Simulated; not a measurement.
# What PBE and CCSD(T) cost for GeH2OF

GeH2OF has 5 atoms, and is taken here with a charge of +1 and with spin multiplicity 1. A run at the CCSD(T)/def2-TZVPP level (138 basis functions) needed 27 s, on 2 threads of an Arm Neoverse V2.

Neighbour distances: Ge–F 1.66 Å, Ge–O 1.60 Å. No bond of normal length joins GeOF, H and H, which come within 0.78 Å. Single points, computed with an electronic-structure code. Settings: def2-TZVPP (138 functions). Hardware for each run: 2 threads of an Arm Neoverse V2.
- PBE-D4: 1.2 s; energy −2252.47741 hartree
- r²SCAN-D4: 3.2 s; energy −2252.86588 hartree
- B3LYP-D4: 1.9 s; energy −2252.99819 hartree
- PBE0-D4: 1.6 s; energy −2252.50817 hartree, HOMO–LUMO gap 5.82 eV
- ωB97M-V: 6.0 s; energy −2252.78073 hartree
- CCSD(T) (11 frozen orbitals): 27 s; energy −2251.28001 hartree, correlation energy −0.77761 hartree

With matching settings and hardware, r²SCAN-D4 took about 2.7 times as long as PBE-D4, ωB97M-V about 5.2 times and CCSD(T) about 23 times.

The CCSD(T) run was launched with `dft run in.yaml --threads 2 --pin off --events-out ev --progress --plain --max-ram 4352MiB`.

Each time is the wall time of a single run on a host shared with other jobs, which makes it rough. The program was a development build of December 2026, and later builds may differ in speed. Unless noted, its times include a search for a lower state from other starts. Results belong to these settings; their convergence is not shown here.
